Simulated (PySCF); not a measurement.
# What OLYP and PBE0 cost for C6H12O3S

C6H12O3S (SMILES COC1CCC(C)S1(=O)=O) has 22 atoms, and is taken here as neutral and with spin multiplicity 1. An NMR calculation at the PBE0/6-31G* level (168 basis functions) took 54 s in PySCF, on 1 thread of an Arm Neoverse N1. Every run below took under five minutes.

Neighbour distances include: S–O 1.44 Å, C–S 1.85 to 1.87 Å, C–O 1.38 to 1.42 Å, C–C 1.51 to 1.53 Å. NMR calculation with field gradients, computed with PySCF 2.14.0 (with in-house routines). Settings: 6-31G* (168 functions); density fitting. PBE0 took 54 s on 1 thread of an Arm Neoverse N1. Result: mean C shielding 149.7 ppm, mean H shielding 29.92 ppm, HOMO–LUMO gap 8.50 eV.

Another geometry was used too. Neighbour distances include: S–O 1.45 Å, C–S 1.81 to 1.86 Å, C–O 1.37 to 1.42 Å, C–C 1.52 to 1.53 Å. Single point, run with PySCF 2.14.0 (with in-house routines). Settings: 6-31G* (168 functions); density fitting. OLYP took 60 s on 1 thread of an Arm Neoverse N1. Result: energy −859.47121 hartree, HOMO–LUMO gap 6.20 eV, dipole 3.68 D.

Times are wall-clock times, each measured once on a shared host, where other jobs can slow it. Results belong to these settings; their convergence is not shown here.
